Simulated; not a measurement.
# What PBE and RPA@PBE cost for C6H13Te

C6H13Te has 20 atoms, and is taken here as neutral and with spin multiplicity 2. A run at the RPA@PBE/def2-SVP level (175 basis functions) took 6.3 s, on 8 threads of an Arm Neoverse V2. Every run below took under a minute.

Neighbour distances: C–Te 2.21 Å, C–C 1.35 to 1.52 Å, C–H 1.09 to 1.11 Å. No bond of normal length joins C3H6 and C3H7Te, which come within 2.50 Å. Single points, run with an electronic-structure code. Settings: def2-SVP (175 functions); unrestricted; core potential. Each run used 8 threads of an Arm Neoverse V2.

| Method | Energy (hartree) | Correlation energy (hartree) | Wall time | Notes |
| --- | --- | --- | --- | --- |
| BLYP | −504.04446 | – | 2.9 s |  |
| PBE | −503.90754 | – | 3.0 s |  |
| r²SCAN | −504.20676 | – | 7.2 s |  |
| HF | −501.56101 | – | 8.7 s |  |
| B3LYP | −504.35302 | – | 5.4 s |  |
| PBE0-D4 | −503.99096 | – | 5.1 s |  |
| ωB97M-V | −504.07608 | – | 22 s |  |
| B2PLYP | −503.68486 | – | 7.5 s | 10 frozen orbitals |
| MP2 | −502.52215 | −0.96114 | 6.6 s | 10 frozen orbitals |
| RPA@PBE | −503.13328 | −1.62991 | 6.3 s | 10 frozen orbitals |

No ratio to PBE is drawn for the higher levels, because of searches for a lower state.

The RPA@PBE run was launched with `dft run input.yaml --threads 8 --pin off --max-ram 17400MiB --events-out events.jsonl --progress --plain --runs-dir runs`.

Times are wall-clock times, each measured once on a shared host, where other jobs can slow it. The times of the program are those of a development build of December 2026. Unless noted, its times include a search for a lower state from other starts. Results belong to these settings; their convergence is not shown here.
